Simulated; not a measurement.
# MgAlNH3 at 6 levels of theory: results, times and hardware

MgAlNH3 has 6 atoms, and is taken here as neutral and with spin multiplicity 2. A run at the CCSD(T)/def2-TZVPP level (147 basis functions) took 80 s, on 2 threads of an Arm Neoverse V1. Every run below took under five minutes.

Neighbour distances: Mg–Al 2.83 Å, Al–N 1.78 Å, Al–H 1.61 Å, N–H 1.01 Å. Single points, computed with an electronic-structure code. Settings: def2-TZVPP (147 functions); unrestricted. Each one ran with 2 threads of an Arm Neoverse V1.

| Method | Energy (hartree) | Correlation energy (hartree) | Wall time | Notes |
| --- | --- | --- | --- | --- |
| PBE-D4 | −498.76706 | – | 3.3 s |  |
| r²SCAN-D4 | −499.00635 | – | 9.0 s |  |
| B3LYP-D4 | −499.14794 | – | 4.1 s |  |
| PBE0-D4 | −498.81135 | – | 4.1 s |  |
| ωB97M-V | −499.03226 | – | 16 s |  |
| CCSD(T) | −498.28631 | −0.51968 | 80 s | 7 frozen orbitals |

No ratio to PBE-D4 is drawn for the higher levels, because of different settings or searches for a lower state.

The CCSD(T) run was launched with `dft run in.yaml --threads 2 --pin off --events-out ev --progress --plain --max-ram 4352MiB`.

Each time is the wall time of a single run on a host shared with other jobs, which makes it rough. The program was a development build of December 2026, and later builds may differ in speed. Unless noted, its times include a search for a lower state from other starts. The results hold for the settings shown, and need not be converged.
